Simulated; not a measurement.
# How long does r²SCAN take for SnSi2H3O?

SnSi2H3O (SMILES [O]1[Si][SiH2][SnH]1) has 7 atoms, and is taken here as neutral and with spin multiplicity 2. A run at the r²SCAN-D4/def2-SVP level (91 basis functions) took 3.6 s, on 2 threads of an Intel Xeon Platinum 8259CL (Cascade Lake). Every run below took under ten seconds.

Neighbour distances include: Sn–Si 2.62 Å, Sn–O 2.39 Å, Si–Si 2.46 Å, Si–O 1.55 Å. Single points, computed with an electronic-structure code. Settings: unrestricted. Each run used 2 threads of an Intel Xeon Platinum 8259CL (Cascade Lake).
- r²SCAN-D4 (def2-SVP, 91 functions; no search from other starts; core potential): 3.6 s; energy −870.03410 hartree
- HF (STO-3G, 53 functions): 3.9 s; energy −6610.00301 hartree

No cost ratio is given, since the runs differ in settings.

The r²SCAN-D4/def2-SVP run was launched with `dft run input.yaml --threads 2 --pin off --max-ram 4350MiB --events-out events.jsonl --progress --plain --runs-dir runs`.

Times are wall-clock times, each measured once on a host shared with other jobs, which makes it rough. The program was a development build of December 2026, and later builds may differ in speed. Unless noted, its times include a search for a lower state from other starts. Results belong to these settings; their convergence is not shown here.
